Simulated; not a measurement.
# What PBE and PBE0 cost for WH3O4

WH3O4 has 8 atoms, and is taken here with a charge of +1 and with spin multiplicity 3, which need not be its ground state. A run at the PBE0-D4/def2-TZVP level (182 basis functions) needed 10 s, on 4 threads of an Intel Xeon Platinum 8259CL (Cascade Lake). Every run below took under a minute.

Neighbour distances: W–O 1.72 to 1.91 Å, O–H 0.97 Å. Single points, run with an electronic-structure code. Settings: def2-TZVP (182 functions); unrestricted; no search from other starts; core potential. Hardware for each run: 4 threads of an Intel Xeon Platinum 8259CL (Cascade Lake).
- PBE-D4 (started from an earlier run): 3.3 s; energy −369.45374 hartree
- LC-ωPBE (started from an earlier run): 8.5 s; energy −369.50373 hartree
- PBE0-D4: 10 s; energy −369.35648 hartree

No ratio to PBE-D4 is drawn for LC-ωPBE or PBE0-D4, because of different settings or a start from an earlier run.

The PBE0-D4 run was launched with `dft run in.yaml --threads 4 --pin off --events-out ev --progress --plain --max-ram 4787MiB`.

Times are wall-clock times, each measured once on a shared host, where other jobs can slow it. The program was a development build of December 2026, and later builds may differ in speed. The results hold for the settings shown, and need not be converged.
